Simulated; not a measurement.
The cost of calculations on SiN3H3F

SiN3H3F (SMILES [N]=[Si](F)NN) has 8 atoms, and is taken here as neutral and with spin multiplicity 2. A run at the r²SCAN-D4/def2-SVP level (89 basis functions) finished in 1.8 s, on 2 threads of an Intel Xeon 6975P-C (Granite Rapids). Every run below took under ten seconds.

Neighbour distances: Si–F 1.61 Å, Si–N 1.60 to 1.72 Å, N–N 1.39 Å, N–H 1.01 to 1.02 Å. Single points, run with an electronic-structure code. Settings: unrestricted. Hardware for each run: 2 threads of an Intel Xeon 6975P-C (Granite Rapids).

Method     Basis                    Energy (hartree)  Wall time  Notes
r²SCAN-D4  def2-SVP (89 functions)  −554.86308        1.8 s      no search from other starts
HF         STO-3G (32 functions)    −546.47687        0.32 s

No ratio is drawn from the two times, since the runs differ in settings. ⟨S²⟩ of the unrestricted determinant reaches 1.11, against 0.75 for a pure spin state.

The r²SCAN-D4/def2-SVP run was launched with:
    dft run input.yaml --threads 2 --pin off --max-ram 4350MiB --events-out events.jsonl --progress --plain --runs-dir runs

Times are wall-clock times, each measured once on a shared host, where other jobs can slow it. The program was a development build of December 2026, and later builds may differ in speed. Unless noted, its times include a search for a lower state from other starts. Results belong to these settings; their convergence is not shown here.
